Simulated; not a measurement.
The cost of calculations on CH3BMgSi

CH3BMgSi has 7 atoms, and is taken here as neutral and with spin multiplicity 1. A run at the r²SCAN-D4/def2-SVP level (79 basis functions) needed 4.2 s, on 1 thread of an Intel Xeon at 2.5 GHz (Skylake/Cascade Lake). Every run below took under ten seconds.

Neighbour distances include: Mg–Si 2.42 Å, Si–C 1.98 Å, B–C 1.37 Å, Si–H 1.58 Å. Single points, computed with an electronic-structure code. Each run used 1 thread of an Intel Xeon at 2.5 GHz (Skylake/Cascade Lake).

Method     Basis                    Energy (hartree)  Wall time  Notes
r²SCAN-D4  def2-SVP (79 functions)  −553.89464        4.2 s      no search from other starts
HF         STO-3G (31 functions)    −546.03033        0.77 s

No cost ratio is given, since the runs differ in settings.

The r²SCAN-D4/def2-SVP run was launched with:
    dft run input.yaml --threads 1 --pin off --max-ram 2610MiB --events-out events.jsonl --progress --plain --runs-dir runs

Times are wall-clock times, each measured once on a shared host, where other jobs can slow it. The program was a development build of December 2026, and later builds may differ in speed. Unless noted, its times include a search for a lower state from other starts. Results belong to these settings; their convergence is not shown here.
